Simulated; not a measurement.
# The cost of calculations on CH4ClNSi

CH4ClNSi (SMILES Cl[SiH]1CN1) has 8 atoms, and is taken here as neutral and with spin multiplicity 3, which need not be its ground state. A run at the PBE-QIDH/def2-SVPD level (123 basis functions) needed 31 s, on 2 threads of an Intel Xeon Platinum 8259CL (Cascade Lake). Every run below took under five minutes.

Neighbour distances include: Si–Cl 2.04 Å, Si–N 1.69 Å, Si–C 1.82 Å, C–N 1.51 Å. Single point with forces, run with an electronic-structure code. Settings: def2-SVPD (123 functions); unrestricted. PBE-QIDH (12 frozen orbitals) took 31 s on 2 threads of an Intel Xeon Platinum 8259CL (Cascade Lake). Result: energy −843.85946 hartree.

Another geometry was used too. Neighbour distances include: Si–Cl 1.88 Å, Si–N 1.56 Å, Si–C 1.67 Å, C–N 1.39 Å. The geometry need not be a minimum. Single point with forces, run with an electronic-structure code. Settings: aug-pcseg-2 (284 functions); unrestricted. HSE06-D3(BJ)-ATM took 68 s on 2 threads of an Intel Xeon Platinum 8259CL (Cascade Lake). Result: energy −844.37607 hartree, dipole 3.66 D.

The PBE-QIDH/def2-SVPD run was launched with `dft run in.yaml --threads 2 --pin off --events-out ev --progress --plain --max-ram 4352MiB`.

Times are wall-clock times, each measured once on a shared host, where other jobs can slow it. The program was a development build of December 2026, and later builds may differ in speed. Unless noted, its times include a search for a lower state from other starts. Results belong to these settings; their convergence is not shown here.
